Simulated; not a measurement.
# How long does CCSD(T) take for CH2F2MgO?

CH2F2MgO has 7 atoms, and is taken here as neutral and with spin multiplicity 1. A run at the CCSD(T)/def2-SVP level (84 basis functions) took 10 s, on 1 thread of an Intel Xeon Platinum 8375C (Ice Lake). Every run below took under a minute.

Neighbour distances include: Mg–F 1.76 to 1.81 Å, Mg–O 2.07 Å, Mg–C 2.71 Å, C–O 1.23 Å. Single points, run with an electronic-structure code. Each one ran with 1 thread of an Intel Xeon Platinum 8375C (Ice Lake).

| Method | Basis | Energy (hartree) | Correlation energy (hartree) | HOMO–LUMO gap (eV) | Dipole (D) | Wall time | Notes |
| --- | --- | --- | --- | --- | --- | --- | --- |
| PBE0 | def2-TZVPD (210 functions) | −514.13777 | – | 6.76 | 4.95 | 8.4 s | also forces |
| MP2 | def2-TZVPP (184 functions) | −513.75243 | −1.10207 | – | – | 6.0 s | 5 frozen orbitals |
| CCSD(T) | def2-SVP (84 functions) | −512.95807 | −0.76290 | – | – | 10 s | 5 frozen orbitals |

No ratio to PBE0/def2-TZVPD is drawn for MP2/def2-TZVPP or CCSD(T)/def2-SVP, since the runs differ in settings.

Another geometry was used too. Neighbour distances include: Mg–F 1.69 to 1.75 Å, Mg–O 1.86 Å, Mg–C 2.38 Å, C–O 1.22 Å. Single point, run with an electronic-structure code. Settings: def2-SVP (84 functions); no search from other starts. r²SCAN-D4 took 1.7 s on 1 thread of an Intel Xeon Platinum 8375C (Ice Lake). Result: energy −513.92854 hartree.

The CCSD(T)/def2-SVP run was launched with `dft run input.yaml --threads 1 --pin off --max-ram 2610MiB --events-out events.jsonl --progress --plain --runs-dir runs`.

Each time is the wall time of a single run on a host shared with other jobs, which makes it rough. The times of the program are those of a development build of December 2026. Unless noted, its times include a search for a lower state from other starts. The results hold for the settings shown, and need not be converged.
